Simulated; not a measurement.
# What PBEsol and HSE06 cost for Li63ZrO32

The system is a supercell of composition Li63ZrO32 with a charge of +3 per cell. A run at the HSE06 level (96 atoms, 1×1×1 shifted k mesh) finished in 13 s, on one NVIDIA GB200 GPU and 8 threads of an Arm Neoverse V2. Every run below took under a minute.

Cell: 96 atoms, edges of 9.160 Å, angles of 90°, 8.01 Å³ per atom. Single point with forces, populations and analysis of states, run with an electronic-structure code. Settings: plane waves to 420 eV with PAW; a 1×1×1 shifted k mesh; no spin polarisation; symmetry off. HSE06 took 13 s on one NVIDIA GB200 GPU and 8 threads of an Arm Neoverse V2. Result: gap 5.67 eV, largest force 0.258 eV/Å.

Starting cell: 96 atoms, edges of 9.160 Å, angles of 90°, 8.01 Å³ per atom. Its atoms' positions may differ from those above. Relaxation of the atoms, run with an electronic-structure code. Further output: populations. Settings: plane waves to 420 eV with PAW; a 1×1×1 shifted k mesh; no spin polarisation; symmetry off. PBEsol took 4.6 s on one NVIDIA GB200 GPU and 8 threads of an Arm Neoverse V2. Result: gap 4.05 eV.

The HSE06 run was launched with `dft run in.yaml --threads 8 --pin off --max-ram 118750MiB --runs-dir r --events-out ev --progress --plain --backend cuda --devices 0, --max-vram 170GiB`.

Times are wall-clock times, each measured once on a shared host, where other jobs can slow it. Other jobs may have used the GPU too. The times of the program are those of a development build of December 2026. Gaps lie between the cell's highest filled and lowest empty level on the k mesh. Results belong to these settings; their convergence is not shown here.
